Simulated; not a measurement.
# LaOF: results and run times by method

The system is a crystal of composition LaOF. A run at the HSE06 level (6 atoms, 4×4×4 k mesh) needed 55 s, on one NVIDIA H100 GPU and 2 threads of an AMD EPYC 7R13 (Zen 3). Every run below took under ten minutes.

Cell: 6 atoms, space group R-3m, edges of 7.132 Å, angles of 33°, 15.95 Å³ per atom. Single points with forces and stress, run with an electronic-structure code. Settings: no spin polarisation.

| Method | Basis | k mesh | Gap (eV) | Pressure (GPa) | Largest force (eV/Å) | Wall time | Hardware | Notes |
| --- | --- | --- | --- | --- | --- | --- | --- | --- |
| PBE | PAW, 420 eV | 8×8×8 | 4.33 | 1.6 | 0.093 | 6.5 s | 2 threads, AMD EPYC 7R13 (Zen 3) | also bands on a path and fields on a grid |
| r²SCAN | PAW, 500 eV | 6×6×6 | 4.67 | 0.0 | 0.002 | 8.3 s | 2 threads, Arm Neoverse V2 |  |
| HSE06 | PAW, 420 eV | 4×4×4 | 6.30 | −0.6 | 0.199 | 55 s | 1 × NVIDIA H100 + 2 threads, AMD EPYC 7R13 (Zen 3) | also bands on a path and fields on a grid |
| PBE0 | PAW, 420 eV | 4×4×4 | 7.06 | −0.6 | 0.178 | 61 s | 1 × NVIDIA H100 + 2 threads, AMD EPYC 7R13 (Zen 3) | also bands on a path and fields on a grid |

No ratio to PBE is drawn for r²SCAN, HSE06 or PBE0, since the runs differ in hardware and settings.

Starting cell: 6 atoms, space group R-3m, edges of 7.186 Å, angles of 32.9°, 16.20 Å³ per atom. Relaxations of cell and atoms, computed with an electronic-structure code. Settings: a 6×6×6 k mesh; no spin polarisation. Each run used 2 threads of an AMD EPYC 7R13 (Zen 3).

| Method | Basis | Relaxed volume (Å³/atom) | Gap (eV) | Wall time |
| --- | --- | --- | --- | --- |
| LDA | PAW, 420 eV | 15.09 | 4.19 | 19 s |
| r²SCAN | PAW, 500 eV | 15.95 | 4.67 | 31 s |

No ratio is drawn from the two times, since the runs differ in settings.

Starting cell: 6 atoms, space group R-3m, edges of 7.140 Å, angles of 32.9°, 15.91 Å³ per atom. Relaxation at fixed volume, run with an electronic-structure code. Settings: plane waves to 420 eV with PAW; a 6×6×6 k mesh; no spin polarisation. HSE06 took 5.3 min on 4 threads of an Arm Neoverse V1. Result: gap 5.86 eV.

The HSE06 (relaxation) run was launched with `dft run input.yaml --threads 4 --pin off --max-ram 8192MiB --backend cpu --events-out ev --progress --plain --runs-dir out`.

Times are wall-clock times, each measured once on a host shared with other jobs, which makes it rough. Other jobs may have used the GPU too. The program was a development build of December 2026, and later builds may differ in speed. Gaps are read on the k mesh, which can miss the band edges. The results hold for the settings shown, and need not be converged.
